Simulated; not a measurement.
# C38H24F6 at 2 levels of theory: results, times and hardware

C38H24F6 has 68 atoms, and is taken here with a charge of +1 and with spin multiplicity 2. A run at the PBE0-D4/def2-TZVP level (1508 basis functions) needed 21 s, on one NVIDIA H100 GPU and 4 threads of an AMD EPYC 7R13 (Zen 3).

Neighbour distances: C–F 1.35 to 1.36 Å, C–C 1.40 to 1.51 Å, C–H 1.10 Å. Single points, run with an electronic-structure code. Settings: def2-TZVP (1508 functions); unrestricted; no search from other starts; density fitting. Each one ran with one NVIDIA H100 GPU and 4 threads of an AMD EPYC 7R13 (Zen 3).
- PBE-D4 (started from an earlier run): 16 s; energy −2059.82954 hartree
- PBE0-D4: 21 s; energy −2059.91602 hartree

No cost ratio is given, since the runs differ in settings.

The PBE0-D4 run was launched with `dft run in.yaml --threads 4 --pin off --events-out ev --progress --plain --max-ram 66560MiB --backend cuda --devices 0, --max-vram 37GiB`.

Each time is the wall time of a single run on a shared host, where other jobs can slow it. Other jobs may have used the GPU too. The times of the program are those of a development build of December 2026. The results hold for the settings shown, and need not be converged.
